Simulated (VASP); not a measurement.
# C (Fd-3m) in VASP: notebook

The runs below take C through elastic constants, with PBEsol.

Everything below comes from runs of VASP 6.6.1. Logs are shortened: lines on timing, memory, paths and dates and some standing lists are left out, and cuts for length are marked.

## (1) The crystal as given

The structure is cubic, space group Fd-3m (No. 227). Conventional cell: a = 3.551 Å, b = 3.551 Å, c = 3.551 Å, α = 90.00°, β = 90.00°, γ = 90.00°. Around C (site symmetry -43m) lie 4 C at 1.54 Å.

This isn't the form of C at room conditions, which is graphite.

## (2) Elastic constants, PBEsol

Contents of INCAR:

```
ALGO = Normal ; EDIFF = 1E-8
ENCUT = 600 ; GGA = PS
IBRION = 6 ; ISIF = 3
ISMEAR = 0 ; LASPH = T
LCHARG = F ; LREAL = F
LWAVE = F ; NELM = 100
NFREE = 2 ; NSW = 1
POTIM = 0.015 ; PREC = Accurate
SIGMA = 0.01
```

Contents of KPOINTS:

```
k-points
0
Gamma
  10 10 10
```

Contents of POSCAR:

```
C
1.0
    0.0000000000      1.7756212552      1.7756212552
    1.7756212552      0.0000000000      1.7756212552
    1.7756212552      1.7756212552      0.0000000000
C
2
Direct
    0.5000000000      0.5000000000      0.5000000000
    0.7500000000      0.7500000000      0.7500000000
```

Potentials or basis: VASP PAW PBE potentials, release 64 (C).

On the command line:

```console
$ cat potpaw_PBE.64/C/POTCAR > POTCAR
$ mpirun -np 1 vasp_std > vasp.out
```

OUTCAR:

```text
EDIFF = 1E-8
   ENCUT = 600
   GGA = PS
   IBRION = 6
   ISIF = 3
   ISMEAR = 0
   LASPH = T
   LREAL = F
   NELM = 100
   NFREE = 2
   NSW = 1
   POTIM = 0.015
   PREC = Accurate

 ion  position               nearest neighbor table
   1  0.500  0.500  0.500-   2 1.54   2 1.54   2 1.54   2 1.54
   2  0.750  0.750  0.750-   1 1.54   1 1.54   1 1.54   1 1.54

  LATTYP: Found a face centered cubic cell.
 ALAT       =     3.5512425104

  Lattice vectors:

 A1 = (   0.0000000000,   1.7756212552,   1.7756212552)
 A2 = (   1.7756212552,   0.0000000000,   1.7756212552)
 A3 = (   1.7756212552,   1.7756212552,   0.0000000000)

Analysis of symmetry for initial positions (statically):
=====================================================================
 Subroutine PRICEL returns:
 Original cell was already a primitive cell.

 Routine SETGRP: Setting up the symmetry group for a
 face centered cubic supercell.

 Subroutine GETGRP returns: Found 48 space group operations
 (whereof 24 operations were pure point group operations)
 out of a pool of 48 trial point group operations.

The static configuration has the point symmetry T_d .
 The point group associated with its full space group is O_h .

Analysis of symmetry for dynamics (positions and initial velocities):
=====================================================================
 Subroutine PRICEL returns:
 Original cell was already a primitive cell.

 Routine SETGRP: Setting up the symmetry group for a
 face centered cubic supercell.

 Subroutine GETGRP returns: Found 48 space group operations
 (whereof 24 operations were pure point group operations)
 out of a pool of 48 trial point group operations.

The dynamic configuration has the point symmetry T_d .
 The point group associated with its full space group is O_h .

 Subroutine INISYM returns: Found 48 space group operations
 (whereof 24 operations are pure point group operations),
 and found     1 'primitive' translations

----------------------------------------------------------------------------------------

                                     Primitive cell

  volume of cell :      11.1965

  direct lattice vectors                    reciprocal lattice vectors
     0.000000000  1.775621255  1.775621255    -0.281591583  0.281591583  0.281591583
     1.775621255  0.000000000  1.775621255     0.281591583 -0.281591583  0.281591583
     1.775621255  1.775621255  0.000000000     0.281591583  0.281591583 -0.281591583

  length of vectors
     2.511107661  2.511107661  2.511107661     0.487730929  0.487730929  0.487730929

  position of ions in fractional coordinates (direct lattice)
     0.500000000  0.500000000  0.500000000
     0.750000000  0.750000000  0.750000000

  ion indices of the primitive-cell ions
   primitive index   ion index
                 1           1
                 2           2

----------------------------------------------------------------------------------------

 KPOINTS: k-points

Automatic generation of k-mesh.
 Grid dimensions read from file:
 generate k-points for:   10   10   10

 Generating k-lattice:

  Cartesian coordinates                     Fractional coordinates (reciprocal lattice)
    -0.028159158  0.028159158  0.028159158     0.100000000  0.000000000  0.000000000
     0.028159158 -0.028159158  0.028159158     0.000000000  0.100000000  0.000000000
     0.028159158  0.028159158 -0.028159158     0.000000000  0.000000000  0.100000000

[... 94 lines left out ...]

--------------------------------------- Ionic step        1  -------------------------------------------

 number of electron       7.9999999 magnetization

 Free energy of the ion-electron system (eV)
  ---------------------------------------------------
  ext. energy  EPLUGINS =         0.00000000
  ---------------------------------------------------
  free energy    TOTEN  =       -19.25390519 eV

  energy without entropy =      -19.25390519  energy(sigma->0) =      -19.25390519

------------------------ aborting loop because EDIFF is reached ----------------------------------------

  FORCE on cell =-STRESS in cart. coord.  units (eV):
  Direction    XX          YY          ZZ          XY          YZ          ZX
  --------------------------------------------------------------------------------------
  -------------------------------------------------------------------------------------
  Total        0.0998074      0.0998074      0.0998074      0.0000000     -0.0000000      0.0000000
  in kB       14.2821128     14.2821128     14.2821128      0.0000000     -0.0000000      0.0000000
  external PRESSURE =      14.2821128 kB  Pullay stress =       0.0000000 kB
[... 89 lines left out ...]
  FREE ENERGIE OF THE ION-ELECTRON SYSTEM (eV)
  ---------------------------------------------------
  free  energy   TOTEN  =       -19.2438468997 eV

  energy  without entropy=      -19.2438468997  energy(sigma->0) =      -19.24384690

[... ionic steps 4 to 12 ...]

--------------------------------------- Ionic step       13  -------------------------------------------

 number of electron       7.9999999 magnetization

 E-fermi :   9.9616     XC(G=0): -13.4973

 val. band max:        9.9028228309   @ k =   0.0000   0.0000   0.0000
 cond. band min:      13.9245602172   @ k =   0.4000   0.0000   0.4000
 fundamental gap:      4.0217373863
 Fermi energy:         9.9616273801

 k-point     1 :       0.0000    0.0000    0.0000
  band No.  band energies     occupation
      1     -11.8005      2.00000
      2       9.8938      2.00000
      3       9.8950      2.00000
      4       9.9028      2.00000
      5      15.2423      0.00000
      6      15.4605      0.00000
      7      15.7066      0.00000
      8      23.5809      0.00000
[... 324 lines left out ...]
--------------------------------------- Ionic step       15  -------------------------------------------

 number of electron       7.9999999 magnetization

 Free energy of the ion-electron system (eV)
  ---------------------------------------------------
  ext. energy  EPLUGINS =         0.00000000
  ---------------------------------------------------
  free energy    TOTEN  =       -19.24962265 eV

  energy without entropy =      -19.24962265  energy(sigma->0) =      -19.24962265

 E-fermi :  10.1821     XC(G=0): -13.4974

 val. band max:       10.1304496427   @ k =   0.0000   0.0000   0.0000
 cond. band min:      13.9577256135   @ k =   0.4000   0.4000   0.0000
 fundamental gap:      3.8272759708
 Fermi energy:        10.1821455487

 k-point     1 :       0.0000    0.0000    0.0000
  band No.  band energies     occupation
      1     -11.8002      2.00000
      2       9.6652      2.00000
      3       9.9011      2.00000
      4      10.1304      2.00000
      5      15.2702      0.00000
      6      15.4691      0.00000
      7      15.6790      0.00000
      8      23.5639      0.00000
[... 282 lines left out ...]
  FREE ENERGIE OF THE ION-ELECTRON SYSTEM (eV)
  ---------------------------------------------------
  free  energy   TOTEN  =       -19.2496226458 eV

  energy  without entropy=      -19.2496226458  energy(sigma->0) =      -19.24962265

 INTERNAL STRAIN TENSORS FROM STRAINED CELLS
 ============================================

 INTERNAL STRAIN TENSOR FOR ION    1 for displacements in x,y,z  (eV/Angst):
          X           Y           Z          XY          YZ          ZX
  --------------------------------------------------------------------------------
  x    -0.00000     0.00000     0.00000     0.00000     4.18110    -0.00000
  y     0.00000     0.00000    -0.00000    -0.00000     0.00000     4.18089
  z     0.00000     0.00000    -0.00000     4.18163     0.00000    -0.00000

 INTERNAL STRAIN TENSORS FROM DISPLACED ATOMS
 ============================================

 INTERNAL STRAIN TENSOR FOR ION    1 for displacements in x,y,z  (eV/Angst):
          X           Y           Z          XY          YZ          ZX
  --------------------------------------------------------------------------------
  x    -0.00000    -0.00000    -0.00000     0.00000     4.17917     0.00000
  y    -0.00000    -0.00000    -0.00000     0.00000     0.00000     4.17917
  z    -0.00000    -0.00000    -0.00000     4.17917     0.00000     0.00000

 INTERNAL STRAIN TENSOR FOR ION    2 for displacements in x,y,z  (eV/Angst):
          X           Y           Z          XY          YZ          ZX
  --------------------------------------------------------------------------------
  x     0.00000     0.00000     0.00000     0.00000    -4.17917     0.00000
  y     0.00000     0.00000     0.00000     0.00000     0.00000    -4.17917
  z     0.00000     0.00000     0.00000    -4.17917     0.00000     0.00000

 Eigenvectors and eigenvalues of the dynamical matrix
 ----------------------------------------------------

   1 f  =   39.355023 THz   247.274904 2PiTHz 1312.742271 cm-1   162.759225 meV
             X         Y         Z           dx          dy          dz
      1.775621  1.775621  1.775621     0.000000   -0.707107    0.000000
      2.663432  2.663432  2.663432     0.000000    0.707107    0.000000
[... 21 lines left out ...]
   6 f  =    0.000000 THz     0.000000 2PiTHz    0.000000 cm-1     0.000000 meV
             X         Y         Z           dx          dy          dz
      1.775621  1.775621  1.775621     0.000000    0.000000    0.707107
      2.663432  2.663432  2.663432     0.000000    0.000000    0.707107

--------------------------------------------------------------------------------------------------------

 ELASTIC MODULI CONTR FROM IONIC RELAXATION (kBar)
 Direction    XX          YY          ZZ          XY          YZ          ZX
 --------------------------------------------------------------------------------
 XX          -0.0000     -0.0000     -0.0000      0.0000      0.0000      0.0000
 YY          -0.0000     -0.0000     -0.0000      0.0000      0.0000      0.0000
 ZZ          -0.0000     -0.0000     -0.0000      0.0000      0.0000      0.0000
 XY           0.0000      0.0000      0.0000    -65.6691      0.0000      0.0000
 YZ           0.0000      0.0000      0.0000      0.0000    -65.6691      0.0000
 ZX           0.0000      0.0000      0.0000      0.0000      0.0000    -65.6691
 --------------------------------------------------------------------------------

 TOTAL ELASTIC MODULI (kBar)
 Direction    XX          YY          ZZ          XY          YZ          ZX
 --------------------------------------------------------------------------------
 XX       10736.4850   1426.0184   1426.0184     -0.0000      0.0000      0.0000
 YY        1426.0184  10736.4850   1426.0184     -0.0000     -0.0000      0.0000
 ZZ        1426.0184   1426.0184  10736.4850      0.0000      0.0000      0.0000
 XY          -0.0000     -0.0000      0.0000   5783.1036     -0.0000     -0.0000
 YZ           0.0000     -0.0000      0.0000     -0.0000   5783.1036     -0.0000
 ZX           0.0000      0.0000      0.0000     -0.0000     -0.0000   5783.1036
 --------------------------------------------------------------------------------
```

Run time: 63 s. Hardware: 1 thread of Intel Xeon 6975P-C (Granite Rapids), shared host; peak memory 0.16 GiB.

Results:

```
Elastic constants C11, C12, C44 : 1075, 144, 578 GPa
Voigt bulk modulus              : 454 GPa
Highest phonon frequency at Γ   : 1313 cm⁻¹
```

Phonon frequencies in cm⁻¹ (negative: imaginary):
```csv
q point,frequencies
"(0.000, 0.000, 0.000)",0 0 0 1313 1313 1313
```

Elastic tensor in Voigt notation (GPa, in the Cartesian axes of the cell as first typed):
```
1075  144  144    0    0    0
 144 1075  144    0    0    0
 144  144 1075    0    0    0
   0    0    0  578    0    0
   0    0    0    0  578    0
   0    0    0    0    0  578
```

Clamped-ion elastic tensor (GPa):
```
1075  144  144    0    0    0
 144 1075  144    0    0    0
 144  144 1075    0    0    0
   0    0    0  585    0    0
   0    0    0    0  585    0
   0    0    0    0    0  585
```

On the elastic constants: the cell is under a pressure of 1.4 GPa, the mean of the first three numbers on the first "in kB" line of OUTCAR. VASP's IBRION = 6 tables leave the pressure out of the nine constants of the upper-left block (C11, C12, …, C33). This is a convention, and it matters only for a stressed cell: the moduli and the test of stability need the slopes of stress against strain, which include it. So 1.4 GPa was added to those nine, and the others, such as C44, are unchanged. That makes C11 1075 GPa in place of 1074, and the Voigt bulk modulus 454 GPa in place of 453. The table in the OUTCAR excerpt is as VASP printed it.

Caveat: the cell is under stress, which shifts elastic constants; the PAW data sets were made with another functional, which shifts forces and pressure a little.

## (3) Elastic constants, PBEsol

This run uses another cell than the first one, of 5.59 Å³/atom, 0.998 times its volume.

Contents of INCAR:

```
SYSTEM = C
ALGO = Normal ; EDIFF = 1E-8
ENCUT = 600 ; GGA = PS
IBRION = 6 ; ISIF = 3
ISMEAR = 0 ; LASPH = .True.
LCHARG = .True. ; LREAL = .False.
LWAVE = .False. ; NBANDS = 11
NELM = 100 ; NFREE = 2
NSW = 1 ; POTIM = 0.015
PREC = Accurate ; SIGMA = 0.01
```

Contents of KPOINTS:

```
k-points
0
Gamma
  10 10 10
  0 0 0
```

Contents of POSCAR:

```
C
1.0
    0.0000000000      1.7743499293      1.7743499293
    1.7743499293      0.0000000000      1.7743499293
    1.7743499293      1.7743499293      0.0000000000
C
2
Direct
    0.5000000000      0.5000000000      0.5000000000
    0.7500000000      0.7500000000      0.7500000000
```

Potentials or basis: VASP PAW PBE potentials, release 64 (C).

On the command line:

```console
$ cat potpaw_PBE.64/C/POTCAR > POTCAR
$ mpirun -np 1 vasp_std > vasp.out
```

Wall time 81 s (1 thread of Intel Xeon 6975P-C (Granite Rapids), shared host); peak memory 0.18 GiB.

The run converged. Its results:

* Elastic constants C11, C12, C44: 1080, 147, 581 GPa
* Voigt bulk modulus: 458 GPa
* Highest phonon frequency at Γ: 1316 cm⁻¹

Phonon frequencies in cm⁻¹ (negative: imaginary):
```csv
q point,frequencies
"(0.000, 0.000, 0.000)",0 0 0 1316 1316 1316
```

Elastic tensor in Voigt notation (GPa, in the Cartesian axes of the cell as first typed):
```
1080  147  147    0    0    0
 147 1080  147    0    0    0
 147  147 1080    0    0    0
   0    0    0  581    0    0
   0    0    0    0  581    0
   0    0    0    0    0  581
```

Clamped-ion elastic tensor (GPa):
```
1080  147  147    0    0    0
 147 1080  147    0    0    0
 147  147 1080    0    0    0
   0    0    0  588    0    0
   0    0    0    0  588    0
   0    0    0    0    0  588
```

On the elastic constants: here the cell is under a pressure of 2.4 GPa, so 2.4 GPa was added to the nine constants of the upper-left block (C11, C12, …, C33). That makes C11 1080 GPa in place of 1078, and the Voigt bulk modulus 458 GPa in place of 456.

Caveat: the cell is under stress, which shifts elastic constants; the PAW data sets were made with another functional, which shifts forces and pressure a little.

(Continued in part 2 of 2.)
